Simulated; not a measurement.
# What PBE and PBE0 cost for As4S6

As4S6 has 10 atoms, and is taken here with a charge of +1 and with spin multiplicity 2. A run at the PBE0-D4/def2-SVP level (236 basis functions) took 37 s, on 4 threads of an AMD EPYC 9R45 (Zen 5). Every run below took under five minutes.

Neighbour distances: As–S 2.26 Å. Single points, run with an electronic-structure code. Each run used 4 threads of an AMD EPYC 9R45 (Zen 5).

| Method | Basis | Energy (hartree) | Wall time | Notes |
| --- | --- | --- | --- | --- |
| LDA | cc-pVTZ (376 functions) | −11311.61405 | 2.1 min | restricted open-shell; also forces |
| PBE-D4 | def2-SVP (236 functions) | −11328.44476 | 18 s | unrestricted; no search from other starts; started from an earlier run |
| PBE0-D4 | def2-SVP (236 functions) | −11328.83703 | 37 s | unrestricted; no search from other starts |

No ratio to PBE-D4/def2-SVP is drawn for PBE0-D4/def2-SVP, since the runs differ in settings.

The PBE0-D4/def2-SVP run was launched with `dft run in.yaml --threads 4 --pin off --events-out ev --progress --plain --max-ram 6963MiB`.

Each time is the wall time of a single run on a shared host, where other jobs can slow it. The times of the program are those of a development build of December 2026. Unless noted, its times include a search for a lower state from other starts. Results belong to these settings; their convergence is not shown here.
